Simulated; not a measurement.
# Timings for CH3F3OSi: r²SCAN, CCSD(T) and more

CH3F3OSi (SMILES FCO[SiH](F)F) has 9 atoms, and is taken here as neutral and with spin multiplicity 1. A run at the CCSD(T)/def2-SVP level (103 basis functions) took 6.3 s, on 2 threads of an Intel Xeon 6975P-C (Granite Rapids). Every run below took under ten seconds.

Neighbour distances include: Si–F 1.61 Å, Si–O 1.65 Å, C–F 1.37 Å, C–O 1.39 Å. Single points, computed with an electronic-structure code. Each one ran with 2 threads of an Intel Xeon 6975P-C (Granite Rapids).

| Method | Basis | Energy (hartree) | Correlation energy (hartree) | Wall time | Notes |
| --- | --- | --- | --- | --- | --- |
| MP2 | def2-TZVPP (239 functions) | −703.37660 | −1.26295 | 3.3 s | 10 frozen orbitals |
| CCSD(T) | def2-SVP (103 functions) | −702.48241 | −1.00906 | 6.3 s | 10 frozen orbitals |

No cost ratio is given, since the runs differ in settings.

Another geometry was used too. Neighbour distances include: Si–F 1.58 to 1.60 Å, Si–O 1.61 Å, C–F 1.37 Å, C–O 1.36 Å. Single point, computed with an electronic-structure code. Settings: def2-SVP (103 functions); no search from other starts. r²SCAN-D4 took 0.84 s on 2 threads of an Intel Xeon 6975P-C (Granite Rapids). Result: energy −703.68526 hartree, HOMO–LUMO gap 8.78 eV.

The CCSD(T)/def2-SVP run was launched with `dft run input.yaml --threads 2 --pin off --max-ram 4350MiB --events-out events.jsonl --progress --plain --runs-dir runs`.

Each time is the wall time of a single run on a shared host, where other jobs can slow it. The program was a development build of December 2026, and later builds may differ in speed. Unless noted, its times include a search for a lower state from other starts. Results belong to these settings; their convergence is not shown here.
